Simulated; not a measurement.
What r²SCAN and PBE0 cost for Si4NH11

Si4NH11 (SMILES [SiH3][SiH2]N([SiH3])[SiH3]) has 16 atoms, and is taken here as neutral and with spin multiplicity 3, which need not be its ground state. A run at the PBE0/def2-SVPD level (204 basis functions) took 53 s, on 2 threads of an Intel Xeon at 2.5 GHz (Skylake/Cascade Lake).

Neighbour distances: Si–Si 2.37 Å, Si–N 1.77 Å, Si–H 1.49 to 1.50 Å. Single point, computed with an electronic-structure code. Settings: def2-SVPD (204 functions); unrestricted. PBE0 took 53 s on 2 threads of an Intel Xeon at 2.5 GHz (Skylake/Cascade Lake). Result: energy −1218.23028 hartree.

Another geometry was used too. Neighbour distances: Si–Si 2.30 Å, Si–N 1.74 to 1.76 Å, Si–H 1.46 to 1.47 Å. Single point, computed with an electronic-structure code. Settings: def2-SVP (141 functions); unrestricted; no search from other starts. r²SCAN-D4 took 22 s on 2 threads of an Intel Xeon at 2.5 GHz (Skylake/Cascade Lake). Result: energy −1218.64334 hartree.

The PBE0/def2-SVPD run was launched with:
    dft run input.yaml --threads 2 --pin off --max-ram 5220MiB --events-out events.jsonl --progress --plain --runs-dir runs

Times are wall-clock times, each measured once on a shared host, where other jobs can slow it. The program was a development build of December 2026, and later builds may differ in speed. Unless noted, its times include a search for a lower state from other starts. The results hold for the settings shown, and need not be converged.
